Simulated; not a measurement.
# Timings for C4H8NO: r²SCAN, CCSD(T) and more

C4H8NO (SMILES CC#[N+]COC) has 14 atoms, and is taken here with a charge of +1 and with spin multiplicity 1. A run at the CCSD(T)/def2-SVP level (124 basis functions) needed 23 s, on 2 threads of an Arm Neoverse V2. Every run below took under a minute.

Neighbour distances: C–O 1.34 to 1.42 Å, C–N 1.15 to 1.49 Å, C–C 1.44 Å, C–H 1.10 to 1.11 Å. Single points, run with an electronic-structure code. Hardware for each run: 2 threads of an Arm Neoverse V2.
- MP2 (def2-TZVPP, 298 functions; 6 frozen orbitals): 7.2 s; energy −286.35904 hartree, correlation energy −1.07640 hartree
- CCSD(T) (def2-SVP, 124 functions; 6 frozen orbitals): 23 s; energy −285.91362 hartree, correlation energy −0.95907 hartree

No cost ratio is given, since the runs differ in settings.

Another geometry was used too. Neighbour distances: C–O 1.36 to 1.42 Å, C–N 1.15 to 1.43 Å, C–C 1.40 Å, C–H 1.09 to 1.10 Å. Single point, run with an electronic-structure code. Settings: def2-SVP (124 functions); no search from other starts. r²SCAN-D4 took 1.7 s on 2 threads of an Arm Neoverse V2. Result: energy −286.52745 hartree.

The CCSD(T)/def2-SVP run was launched with `dft run input.yaml --threads 2 --pin off --max-ram 4350MiB --events-out events.jsonl --progress --plain --runs-dir runs`.

Each time is the wall time of a single run on a shared host, where other jobs can slow it. The program was a development build of December 2026, and later builds may differ in speed. Unless noted, its times include a search for a lower state from other starts. Results belong to these settings; their convergence is not shown here.
